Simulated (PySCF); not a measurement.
# How long does PBE0 take for TiSi2H8O3?

TiSi2H8O3 (SMILES [OH][Ti]([OH])([OH])[SiH2][SiH3]) has 14 atoms, and is taken here as neutral and with spin multiplicity 1. An NMR calculation at the PBE0/pcSseg-1 level (184 basis functions) finished in 57 s in PySCF, on 1 thread of an Arm Neoverse N1. Every run below took under five minutes.

Neighbour distances include: Ti–Si 2.47 Å, Ti–O 1.71 Å, Si–Si 2.35 Å, Si–H 1.47 to 1.51 Å. NMR calculations, run with PySCF 2.14.0 (with in-house routines). Settings: density fitting. Each one ran with 1 thread of an Arm Neoverse N1.

| Method | Basis | Mean H shielding (ppm) | HOMO–LUMO gap (eV) | Wall time | Notes |
| --- | --- | --- | --- | --- | --- |
| BLYP | def2-SVP (149 functions) | 27.89 | 3.47 | 72 s |  |
| PBE0 | pcSseg-1 (184 functions) | 27.82 | 5.64 | 57 s | also field gradients and a triplet excitation |

No ratio is drawn from the two times, since the runs differ in settings.

Each time is the wall time of a single run on a shared host, where other jobs can slow it. The results hold for the settings shown, and need not be converged.
